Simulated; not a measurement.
# How long does CCSD(T) take for OsO2?

OsO2 has 3 atoms, and is taken here as neutral and with spin multiplicity 1. A run at the CCSD(T)/def2-TZVPP level (118 basis functions) needed 23 s, on 4 threads of an AMD EPYC 7R43 (Zen 3), building on an earlier run. Every run below took under a minute.

Neighbour distances: Os–O 1.88 Å, O–O 1.36 Å. Single points, run with an electronic-structure code. Settings: no search from other starts; core potential; started from an earlier run. Each one ran with 4 threads of an AMD EPYC 7R43 (Zen 3).
- PBE-D4 (def2-TZVP, 102 functions; also forces): 1.8 s; energy −240.90189 hartree, HOMO–LUMO gap 0.03 eV, dipole 1.85 D
- r²SCAN-D4 (def2-TZVP, 102 functions): 2.2 s; energy −240.95253 hartree, HOMO–LUMO gap 0.33 eV
- B3LYP-D4 (def2-TZVP, 102 functions): 1.6 s; energy −241.01195 hartree, HOMO–LUMO gap 2.14 eV
- HSE06-D4 (def2-TZVP, 102 functions): 1.7 s; energy −240.79818 hartree, HOMO–LUMO gap 1.80 eV
- PBE0-D4 (def2-TZVP, 102 functions): 1.7 s; energy −240.80441 hartree, HOMO–LUMO gap 2.60 eV
- CCSD(T) (def2-TZVPP, 118 functions; 2 frozen orbitals): 23 s; energy −240.43212 hartree, correlation energy −1.04344 hartree

No ratio to PBE-D4/def2-TZVP is drawn for the higher levels, since the runs differ in settings. The T1 diagnostic reaches 0.063, so coupled cluster is less dependable here than usual.

The CCSD(T)/def2-TZVPP run was launched with `dft run in.yaml --threads 4 --pin off --events-out ev --progress --plain --max-ram 3916MiB`.

Times are wall-clock times, each measured once on a host shared with other jobs, which makes it rough. The program was a development build of December 2026, and later builds may differ in speed. The results hold for the settings shown, and need not be converged.
